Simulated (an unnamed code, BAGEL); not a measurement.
# C3H4AlF at 2 levels of theory: results, times and hardware

C3H4AlF (SMILES CC#[C][AlH][F]) has 9 atoms, and is taken here as neutral and with spin multiplicity 3, which need not be its ground state. A run at the r²SCAN-D4/def2-SVP level (94 basis functions) finished in 3.6 s in the unnamed code, on 2 threads of an Intel Xeon Platinum 8375C (Ice Lake). Every run below took under a minute.

Neighbour distances include: Al–F 1.65 Å, Al–C 1.93 Å, C–C 1.22 to 1.45 Å, Al–H 1.52 Å. Single point, computed with the unnamed code. Settings: def2-SVP (94 functions); unrestricted; no search from other starts. r²SCAN-D4 took 3.6 s on 2 threads of an Intel Xeon Platinum 8375C (Ice Lake). Result: energy −458.47213 hartree.

Neighbour distances include: Al–F 1.65 Å, Al–C 1.93 Å, C–C 1.22 to 1.45 Å, Al–H 1.52 Å. Single point, run with BAGEL 1.2.2. Settings: cc-pVDZ (94 functions); restricted open-shell; density fitting with qzvpp-jkfit. HF took 17 s on 1 thread of an Intel Xeon at 2.5 GHz (Skylake/Cascade Lake). Result: energy −457.16089 hartree, dipole 6.65 D.

The r²SCAN-D4/def2-SVP run was launched with `dft run input.yaml --threads 2 --pin off --max-ram 4350MiB --events-out events.jsonl --progress --plain --runs-dir runs`.

Times are wall-clock times, each measured once on a shared host, where other jobs can slow it. The unnamed code was a development build of December 2026, and later builds may differ in speed. Results belong to these settings; their convergence is not shown here.
